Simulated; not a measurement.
# What r²SCAN and CCSD(T) cost for C5H7ClO

C5H7ClO (SMILES C=C(Cl)C(=C)OC) has 14 atoms, and is taken here as neutral and with spin multiplicity 1. A run at the CCSD(T)/def2-SVP level (137 basis functions) finished in 72 s, on 2 threads of an Intel Xeon at 2.5 GHz (Skylake/Cascade Lake). Every run below took under five minutes.

Neighbour distances: C–Cl 1.75 Å, C–O 1.36 to 1.41 Å, C–C 1.34 to 1.48 Å, C–H 1.09 to 1.10 Å. Single points, run with an electronic-structure code. Each one ran with 2 threads of an Intel Xeon at 2.5 GHz (Skylake/Cascade Lake).
- MP2 (def2-TZVPP, 326 functions; 11 frozen orbitals): 40 s; energy −729.07641 hartree, correlation energy −1.24190 hartree
- CCSD(T) (def2-SVP, 137 functions; 11 frozen orbitals): 72 s; energy −728.45955 hartree, correlation energy −1.08874 hartree

No cost ratio is given, since the runs differ in settings.

Another geometry was used too. Neighbour distances: C–Cl 1.73 Å, C–O 1.37 to 1.41 Å, C–C 1.33 to 1.47 Å, C–H 1.07 to 1.09 Å. Single point, computed with an electronic-structure code. Settings: def2-SVP (137 functions); no search from other starts. r²SCAN-D4 took 5.4 s on 2 threads of an Intel Xeon at 2.5 GHz (Skylake/Cascade Lake). Result: energy −729.58489 hartree, HOMO–LUMO gap 4.24 eV.

The CCSD(T)/def2-SVP run was launched with `dft run input.yaml --threads 2 --pin off --max-ram 5220MiB --events-out events.jsonl --progress --plain --runs-dir runs`.

Times are wall-clock times, each measured once on a shared host, where other jobs can slow it. The program was a development build of December 2026, and later builds may differ in speed. Unless noted, its times include a search for a lower state from other starts. Results belong to these settings; their convergence is not shown here.
